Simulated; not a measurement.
# What r²SCAN and CCSD(T) cost for C4H5BrO3

C4H5BrO3 (SMILES COC(=O)OC=CBr) has 13 atoms, and is taken here as neutral and with spin multiplicity 1. A run at the CCSD(T)/def2-SVP level (155 basis functions) finished in 72 s, on 4 threads of an Arm Neoverse V1.

Neighbour distances: C–Br 1.88 Å, C–O 1.20 to 1.43 Å, C–C 1.34 Å, C–H 1.09 to 1.10 Å. Single points, computed with an electronic-structure code. Hardware for each run: 4 threads of an Arm Neoverse V1.
- MP2 (def2-TZVPP, 335 functions; 16 frozen orbitals): 13 s; energy −2953.13560 hartree, correlation energy −1.60623 hartree
- CCSD(T) (def2-SVP, 155 functions; 16 frozen orbitals): 72 s; energy −2952.14333 hartree, correlation energy −1.37832 hartree

No cost ratio is given, since the runs differ in settings.

Another geometry was used too. Neighbour distances: C–Br 1.87 Å, C–O 1.19 to 1.42 Å, C–C 1.32 Å, C–H 1.08 to 1.09 Å. Single point, run with an electronic-structure code. Settings: def2-SVP (155 functions); no search from other starts. r²SCAN-D4 took 2.3 s on 4 threads of an Arm Neoverse V1. Result: energy −2954.44109 hartree.

The CCSD(T)/def2-SVP run was launched with `dft run input.yaml --threads 4 --pin off --max-ram 7830MiB --events-out events.jsonl --progress --plain --runs-dir runs`.

Times are wall-clock times, each measured once on a host shared with other jobs, which makes it rough. The times of the program are those of a development build of December 2026. Unless noted, its times include a search for a lower state from other starts. The results hold for the settings shown, and need not be converged.
